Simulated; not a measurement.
# Mg2Cd at 2 levels of theory: results, times and hardware

The system is a crystal of composition Mg2Cd. A run at the r²SCAN level (6 atoms, 6×6×4 k mesh) took 28 s, on 1 thread of an Arm Neoverse V1. Every run below took under ten minutes.

Cell: 6 atoms, space group P-62m, edges of 5.426, 5.426 and 5.035 Å, angles of 90°, 90° and 120°, 21.40 Å³ per atom. Single points with forces and stress, computed with an electronic-structure code. Settings: no spin polarisation.

| Method | Basis | k mesh | Gap (eV) | Pressure (GPa) | Largest force (eV/Å) | Wall time | Hardware |
| --- | --- | --- | --- | --- | --- | --- | --- |
| PBE | PAW, 420 eV | 6×6×5 | none | 1.3 | 0.023 | 4.6 s | 2 threads, Arm Neoverse V1 |
| r²SCAN | PAW, 500 eV | 6×6×4 | none | 0.2 | 0.012 | 28 s | 1 thread, Arm Neoverse V1 |

No ratio is drawn from the two times, since the runs differ in hardware and settings.

The starting cell is the same as above. Relaxation of cell and atoms, run with an electronic-structure code. Further output: fields on a grid. Settings: plane waves to 500 eV with PAW; a 9×9×8 k mesh; no spin polarisation. r²SCAN took 8.3 min on 1 thread of an Arm Neoverse V1. Result: relaxed volume 21.45 Å³/atom, no gap.

The r²SCAN (single point) run was launched with `dft run input.yaml --threads 1 --pin off --max-ram 2560MiB --backend cpu --events-out ev --progress --plain --runs-dir out`.

Times are wall-clock times, each measured once on a shared host, where other jobs can slow it. The times of the program are those of a development build of December 2026. The results hold for the settings shown, and need not be converged.
